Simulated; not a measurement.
# What PBE and RPA@PBE cost for Rb9

Rb9 has 9 atoms, and is taken here with a charge of −1 and with spin multiplicity 1. A run at the RPA@PBE/def2-TZVPD level (297 basis functions) finished in 30 s, on 4 threads of an Intel Xeon at 2.6 GHz, building on an earlier run. Every run below took under a minute.

Neighbour distances: Rb–Rb 4.55 to 5.33 Å. Single points, run with an electronic-structure code. Settings: def2-TZVPD (297 functions); no search from other starts; core potential; started from an earlier run. Each run used 4 threads of an Intel Xeon at 2.6 GHz.

| Method | Energy (hartree) | Correlation energy (hartree) | HOMO–LUMO gap (eV) | Wall time | Notes |
| --- | --- | --- | --- | --- | --- |
| LDA | −216.11474 | – | 0.34 | 7.0 s |  |
| PBE | −216.92822 | – | 0.33 | 13 s | also forces |
| r²SCAN | −217.02330 | – | 0.36 | 24 s |  |
| BHLYP | −216.48479 | – | 1.46 | 21 s |  |
| PBE0 | −216.90931 | – | 0.89 | 17 s |  |
| r²SCANh | −216.97316 | – | 0.57 | 26 s |  |
| MP2 | −215.00602 | −0.77386 | – | 19 s | no frozen orbitals |
| RPA@PBE | −215.46962 | −1.26902 | – | 30 s | no frozen orbitals |

No ratio to PBE is drawn for the higher levels, since the runs differ in settings.

The RPA@PBE run was launched with `dft run in.yaml --threads 4 --pin off --events-out ev --progress --plain --max-ram 4787MiB`.

Times are wall-clock times, each measured once on a shared host, where other jobs can slow it. The program was a development build of December 2026, and later builds may differ in speed. Results belong to these settings; their convergence is not shown here.
